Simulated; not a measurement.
What PBE and CCSD(T) cost for SiNCl

SiNCl has 3 atoms, and is taken here with a charge of +1 and with spin multiplicity 2. A run at the CCSD(T)/def2-QZVPP level (197 basis functions) took 1.8 min, on 4 threads of an Arm Neoverse N1. Every run below took under five minutes.

Neighbour distances: Si–Cl 2.01 Å, Si–N 1.56 Å. Single points, run with an electronic-structure code. Settings: unrestricted.

Method    Basis                       Energy (hartree)  Correlation energy (hartree)  Wall time  Hardware                                            Notes
PBE       cc-pVDZ (50 functions)      −803.60849        –                             7.0 s      1 thread, Intel Xeon at 2.5 GHz
r²SCAN    cc-pVDZ (50 functions)      −803.91320        –                             7.0 s      1 thread, Intel Xeon at 2.5 GHz
HF        cc-pVDZ (50 functions)      −802.46617        –                             6.0 s      1 thread, Intel Xeon at 2.5 GHz
B3LYP     cc-pVDZ (50 functions)      −804.02715        –                             3.8 s      1 thread, Intel Xeon at 2.5 GHz
PBE0      cc-pVDZ (50 functions)      −803.65877        –                             3.5 s      1 thread, Intel Xeon at 2.5 GHz
ωB97M-V   cc-pVDZ (50 functions)      −803.94488        –                             12 s       1 thread, Intel Xeon at 2.5 GHz
B2PLYP    cc-pVDZ (50 functions)      −803.68356        –                             7.5 s      1 thread, Intel Xeon at 2.5 GHz                     11 frozen orbitals
MP2       cc-pVDZ (50 functions)      −802.81613        −0.34997                      3.4 s      1 thread, Intel Xeon at 2.5 GHz                     no frozen orbitals; no search from other starts; also forces
RPA@PBE   cc-pVDZ (50 functions)      −803.00644        −0.58174                      11 s       1 thread, Intel Xeon at 2.5 GHz                     11 frozen orbitals
CCSD(T)   cc-pVDZ (50 functions)      −802.85167        −0.38550                      23 s       1 thread, Intel Xeon at 2.5 GHz                     11 frozen orbitals
CCSD(T)   def2-TZVPP (115 functions)  −803.00362        −0.49187                      16 s       1 × NVIDIA H100 + 2 threads, AMD EPYC 7R13 (Zen 3)  11 frozen orbitals
CCSD(T)   def2-QZVPP (197 functions)  −803.06307        −0.52746                      1.8 min    4 threads, Arm Neoverse N1                          11 frozen orbitals
CCSDT(Q)  cc-pVDZ (50 functions)      −802.85616        −0.38999                      1.9 min    1 thread, Intel Xeon at 2.5 GHz                     11 frozen orbitals

No ratio to PBE/cc-pVDZ is drawn for the higher levels, because of different hardware or settings or searches for a lower state. ⟨S²⟩ of the unrestricted determinant reaches 0.92, against 0.75 for a pure spin state. CCSDT(Q)/cc-pVDZ lies 4.49 millihartree below CCSD(T)/cc-pVDZ. The T1 diagnostic reaches 0.047, so coupled cluster is less dependable here than usual.

The CCSD(T)/def2-QZVPP run was launched with:
    dft run in.yaml --threads 4 --pin off --events-out ev --progress --plain --max-ram 9574MiB

Times are wall-clock times, each measured once on a shared host, where other jobs can slow it. Other jobs may have used the GPU too. The times of the program are those of a development build of December 2026. Unless noted, its times include a search for a lower state from other starts. Results belong to these settings; their convergence is not shown here.
